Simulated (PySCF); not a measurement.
# What revPBE and CAM-B3LYP cost for CH2GdO

CH2GdO has 5 atoms, and is taken here with a charge of +2 and with spin multiplicity 1. A run at the CAM-B3LYP level (69 basis functions) took 2.2 s in PySCF, on 2 threads of an Arm Neoverse V2, building on an earlier run. Every run below took under ten seconds.

Neighbour distances: Gd–O 2.33 Å, C–O 1.23 Å, C–H 1.11 Å. Single points with forces, computed with PySCF 2.14.0. Settings: Gd lcecp-0-SVP with ECP54, O def2-SVP, C def2-SVP, H def2-SVP (69 functions); density fitting; 8 f electrons in the core, outside the multiplicity; started from an earlier run. Hardware for each run: 2 threads of an Arm Neoverse V2.
- revPBE: 2.0 s; energy −143.76006 hartree, HOMO–LUMO gap 3.90 eV
- CAM-B3LYP: 2.2 s; energy −143.67630 hartree, HOMO–LUMO gap 8.76 eV

No cost ratio is given, because of a start from an earlier run.

The CAM-B3LYP run was launched with `OMP_NUM_THREADS=2 python run.py`.

Each time is the wall time of a single run on a shared host, where other jobs can slow it. The results hold for the settings shown, and need not be converged.
